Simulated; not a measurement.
The cost of calculations on C3H12Si3

C3H12Si3 (SMILES C=CC[SiH2][SiH2][SiH3]) has 18 atoms, and is taken here as neutral and with spin multiplicity 1. A run at the r²SCAN-D4/def2-SVP level (156 basis functions) needed 3.9 s, on 2 threads of an Intel Xeon at 2.7 GHz.

Neighbour distances include: Si–Si 2.32 Å, Si–C 1.92 Å, C–C 1.32 to 1.48 Å, Si–H 1.46 to 1.47 Å. Single points, run with an electronic-structure code. Each one ran with 2 threads of an Intel Xeon at 2.7 GHz.

Method     Basis                     Energy (hartree)  Wall time  Notes
r²SCAN-D4  def2-SVP (156 functions)  −989.46521        3.9 s      no search from other starts
HF         STO-3G (54 functions)     −976.01166        0.57 s

No cost ratio is given, since the runs differ in settings.

The r²SCAN-D4/def2-SVP run was launched with:
    dft run input.yaml --threads 2 --pin off --max-ram 5220MiB --events-out events.jsonl --progress --plain --runs-dir runs

Each time is the wall time of a single run on a shared host, where other jobs can slow it. The times of the program are those of a development build of December 2026. Unless noted, its times include a search for a lower state from other starts. The results hold for the settings shown, and need not be converged.
